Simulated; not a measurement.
The cost of calculations on BSiH2F

BSiH2F (SMILES [BH][SiH-]F) has 5 atoms, and is taken here with a charge of −1 and with spin multiplicity 2. A run at the CCSD(T)/def2-SVPD level (83 basis functions) finished in 12 s, on 1 thread of an Intel Xeon 6975P-C (Granite Rapids). Every run below took under a minute.

Neighbour distances: Si–F 1.76 Å, B–Si 1.87 Å, Si–H 1.52 Å, B–H 1.21 Å. Single points, computed with an electronic-structure code. Settings: unrestricted. Each run used 1 thread of an Intel Xeon 6975P-C (Granite Rapids).

Method   Basis                        Energy (hartree)  Correlation energy (hartree)  Wall time  Notes
MP2      def2-TZVPPD (159 functions)  −414.70828        −0.45568                      9.9 s      7 frozen orbitals
CCSD(T)  def2-SVPD (83 functions)     −414.42259        −0.42002                      12 s       7 frozen orbitals

No ratio is drawn from the two times, since the runs differ in settings. ⟨S²⟩ of the unrestricted determinant reaches 1.36, against 0.75 for a pure spin state. The T1 diagnostic reaches 0.056, so coupled cluster is less dependable here than usual.

Another geometry was used too. Neighbour distances: Si–F 1.76 Å, B–Si 1.79 Å, Si–H 1.54 Å, B–H 1.20 Å. Single point, computed with an electronic-structure code. Settings: def2-SVPD (83 functions); unrestricted; no search from other starts. r²SCAN-D4 took 2.4 s on 1 thread of an Intel Xeon 6975P-C (Granite Rapids). Result: energy −415.09638 hartree.

The highest filled level lies above zero in at least one run, where the extra charge is then held only by the finite basis.

The CCSD(T)/def2-SVPD run was launched with:
    dft run input.yaml --threads 1 --pin off --max-ram 2610MiB --events-out events.jsonl --progress --plain --runs-dir runs

Times are wall-clock times, each measured once on a shared host, where other jobs can slow it. The times of the program are those of a development build of December 2026. Unless noted, its times include a search for a lower state from other starts. Results belong to these settings; their convergence is not shown here.
